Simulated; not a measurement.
# The cost of calculations on Li7NbO6

The system is a crystal of composition Li7NbO6. A relaxation of the atoms at the r²SCAN level (14 atoms, 6×6×6 k mesh) needed 3.1 min, on 4 threads of an Intel Xeon at 2.5 GHz (Skylake/Cascade Lake).

Starting cell: 14 atoms, space group R3, edges of 5.894 Å, angles of 56.8°, 9.59 Å³ per atom. Relaxations of the atoms, run with an electronic-structure code. Settings: a 6×6×6 k mesh; no spin polarisation.

| Method | Basis | Gap (eV) | Wall time | Hardware |
| --- | --- | --- | --- | --- |
| PBEsol | PAW, 420 eV | 3.77 | 62 s | 4 threads, AMD EPYC 7R43 (Zen 3) |
| r²SCAN | PAW, 500 eV | 4.21 | 3.1 min | 4 threads, Intel Xeon at 2.5 GHz (Skylake/Cascade Lake) |

No cost ratio is given, since the runs differ in hardware and settings.

The r²SCAN run was launched with `dft run input.yaml --threads 4 --pin off --max-ram 10240MiB --backend cpu --events-out ev --progress --plain --runs-dir out`.

Times are wall-clock times, each measured once on a host shared with other jobs, which makes it rough. The program was a development build of December 2026, and later builds may differ in speed. Gaps are read on the k mesh, which can miss the band edges. Results belong to these settings; their convergence is not shown here.
